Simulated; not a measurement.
# Timings for SnNH4Cl3: PBE and PBE0

SnNH4Cl3 has 9 atoms, and is taken here as neutral and with spin multiplicity 1. A geometry optimisation at the PBE0-D4/def2-SVP level (114 basis functions) took 85 s, on 2 threads of an Arm Neoverse V1. Every run below took under five minutes.

Neighbour distances at the start: Sn–Cl 2.33 Å, Sn–H 1.70 Å, N–H 1.02 Å. No bond of normal length joins SnHCl3 and NH3, which come within 1.92 Å. Geometry optimisation, computed with an electronic-structure code. Settings: def2-SVP (114 functions); core potential. PBE0-D4 took 85 s on 2 threads of an Arm Neoverse V1. Result: energy −1651.19471 hartree, dipole 2.18 D.

Neighbour distances at the start: Sn–Cl 2.36 Å, Sn–H 1.73 Å, N–H 1.03 to 1.04 Å. No bond of normal length joins SnHCl3 and NH3, which come within 1.87 Å. Geometry optimisation, run with an electronic-structure code. Settings: def2-SVP (114 functions); core potential. PBE took 23 s on 2 threads of an Arm Neoverse V1. Result: energy −1651.05372 hartree, dipole 2.05 D.

The PBE0-D4 run was launched with `dft run input.yaml --threads 2 --pin off --max-ram 3072MiB --backend cpu --events-out ev --progress --plain --runs-dir out`.

Times are wall-clock times, each measured once on a host shared with other jobs, which makes it rough. The program was a development build of December 2026, and later builds may differ in speed. Unless noted, its times include a search for a lower state from other starts. Results belong to these settings; their convergence is not shown here.
